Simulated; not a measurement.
# Timings for Zr35N48: PBEsol and HSE06

The system is a supercell of composition Zr35N48 with a charge of −3 per cell. A run at the HSE06 level (83 atoms, 1×1×1 k mesh) finished in 25 s, on one NVIDIA H100 GPU and 4 threads of an AMD EPYC 7R13 (Zen 3).

Cell: 83 atoms, edges of 9.660, 9.799 and 10.770 Å, angles of 90°, 12.28 Å³ per atom. Single points with forces, computed with an electronic-structure code. Settings: plane waves to 420 eV with PAW (an earlier set); spin-polarised; total moment held. Each one ran with one NVIDIA H100 GPU and 4 threads of an AMD EPYC 7R13 (Zen 3).
- PBEsol (1×1×1 shifted mesh): 3.3 s; gap 0.19 eV, largest force 0.404 eV/Å, net moment 1.00 μB
- HSE06 (1×1×1 mesh): 25 s; gap 0.88 eV, largest force 1.264 eV/Å, net moment 1.00 μB

No cost ratio is given, since the runs differ in settings.

Times are wall-clock times, each measured once on a host shared with other jobs, which makes it rough. Other jobs may have used the GPU too. The program was a development build of December 2026, and later builds may differ in speed. With spin, its times can include a search for a lower state. Gaps lie between the cell's highest filled and lowest empty level on the k mesh. The results hold for the settings shown, and need not be converged.
